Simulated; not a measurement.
# How long does r²SCAN take for Si2NH5O2?

Si2NH5O2 has 10 atoms, and is taken here as neutral and with spin multiplicity 1. A geometry optimisation at the r²SCAN/def2-SVP level (103 basis functions) needed 4.2 min, on 2 threads of an Arm Neoverse V2. Every run below took under five minutes.

Neighbour distances at the start include: Si–O 1.48 to 1.65 Å, Si–N 1.68 Å, Si–H 1.49 to 1.54 Å, O–H 0.93 Å. Geometry optimisations, run with an electronic-structure code. Settings: def2-SVP (103 functions).

| Method | Energy (hartree) | Dipole (D) | Wall time | Hardware |
| --- | --- | --- | --- | --- |
| PBE-D4 | −786.40845 | 2.08 | 52 s | 4 threads, Arm Neoverse V1 |
| r²SCAN | −786.74117 | 7.02 | 4.2 min | 2 threads, Arm Neoverse V2 |

No cost ratio is given, since the runs differ in hardware and settings.

The r²SCAN run was launched with `dft run input.yaml --threads 2 --pin off --max-ram 3072MiB --backend cpu --events-out ev --progress --plain --runs-dir out`.

Each time is the wall time of a single run on a shared host, where other jobs can slow it. The program was a development build of December 2026, and later builds may differ in speed. Unless noted, its times include a search for a lower state from other starts. Results belong to these settings; their convergence is not shown here.
